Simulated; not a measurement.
# The cost of calculations on CSi6

CSi6 has 7 atoms, and is taken here with a charge of +1 and with spin multiplicity 2. A run at the PBE0-D4/def2-TZVP level (253 basis functions) took 34 s, on 4 threads of an Intel Xeon Platinum 8375C (Ice Lake). Every run below took under a minute.

Neighbour distances: Si–Si 2.29 to 2.70 Å, Si–C 1.88 to 2.15 Å. Single points, run with an electronic-structure code. Settings: def2-TZVP (253 functions); unrestricted; no search from other starts. Each one ran with 4 threads of an Intel Xeon Platinum 8375C (Ice Lake).

| Method | Energy (hartree) | Wall time | Notes |
| --- | --- | --- | --- |
| LDA | −1767.56245 | 2.9 s | started from an earlier run |
| PBE-D4 | −1773.88703 | 5.5 s | started from an earlier run |
| PBE0-D4 | −1774.01549 | 34 s |  |

No ratio to PBE-D4 is drawn for PBE0-D4, since the runs differ in settings.

The PBE0-D4 run was launched with `dft run in.yaml --threads 4 --pin off --events-out ev --progress --plain --max-ram 4787MiB`.

Times are wall-clock times, each measured once on a host shared with other jobs, which makes it rough. The program was a development build of December 2026, and later builds may differ in speed. The results hold for the settings shown, and need not be converged.
